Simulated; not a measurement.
# The cost of calculations on C10H15In

C10H15In has 26 atoms, and is taken here as neutral and with spin multiplicity 3, which need not be its ground state. A run at the PBE0-D4/def2-TZVP level (450 basis functions) finished in 8.0 s, on one NVIDIA H100 GPU and 2 threads of an AMD EPYC 7R13 (Zen 3).

Neighbour distances: In–C 2.72 Å, C–C 1.44 to 1.50 Å, C–H 1.11 Å. Single points, run with an electronic-structure code. Settings: def2-TZVP (450 functions); unrestricted; no search from other starts; density fitting; core potential. Each run used one NVIDIA H100 GPU and 2 threads of an AMD EPYC 7R13 (Zen 3).
- PBE-D4 (started from an earlier run): 5.5 s; energy −579.78450 hartree
- r²SCAN-D4 (started from an earlier run): 7.5 s; energy −580.12798 hartree
- PBE0-D4: 8.0 s; energy −579.83205 hartree

No ratio to PBE-D4 is drawn for r²SCAN-D4 or PBE0-D4, because of different settings or a start from an earlier run.

The PBE0-D4 run was launched with `dft run in.yaml --threads 2 --pin off --events-out ev --progress --plain --max-ram 22528MiB --backend cuda --devices 0, --max-vram 18GiB`.

Times are wall-clock times, each measured once on a shared host, where other jobs can slow it. Other jobs may have used the GPU too. The program was a development build of December 2026, and later builds may differ in speed. The results hold for the settings shown, and need not be converged.
